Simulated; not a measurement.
# Timings for C2H6CuIn: HF and r²SCAN

C2H6CuIn has 10 atoms, and is taken here as neutral and with spin multiplicity 1. A run at the r²SCAN-D4/def2-SVP level (115 basis functions) needed 2.9 s, on 2 threads of an Arm Neoverse V2. Every run below took under ten seconds.

Neighbour distances include: Cu–In 3.33 Å, In–C 2.36 Å, Cu–C 2.03 Å, C–C 1.50 Å. Single points, computed with an electronic-structure code. Hardware for each run: 2 threads of an Arm Neoverse V2.

| Method | Basis | Energy (hartree) | Wall time | Notes |
| --- | --- | --- | --- | --- |
| r²SCAN-D4 | def2-SVP (115 functions) | −1910.10409 | 2.9 s | no search from other starts; core potential |
| HF | STO-3G (61 functions) | −7381.39225 | 6.0 s |  |

No cost ratio is given, since the runs differ in settings.

The r²SCAN-D4/def2-SVP run was launched with `dft run input.yaml --threads 2 --pin off --max-ram 4350MiB --events-out events.jsonl --progress --plain --runs-dir runs`.

Times are wall-clock times, each measured once on a host shared with other jobs, which makes it rough. The times of the program are those of a development build of December 2026. Unless noted, its times include a search for a lower state from other starts. The results hold for the settings shown, and need not be converged.
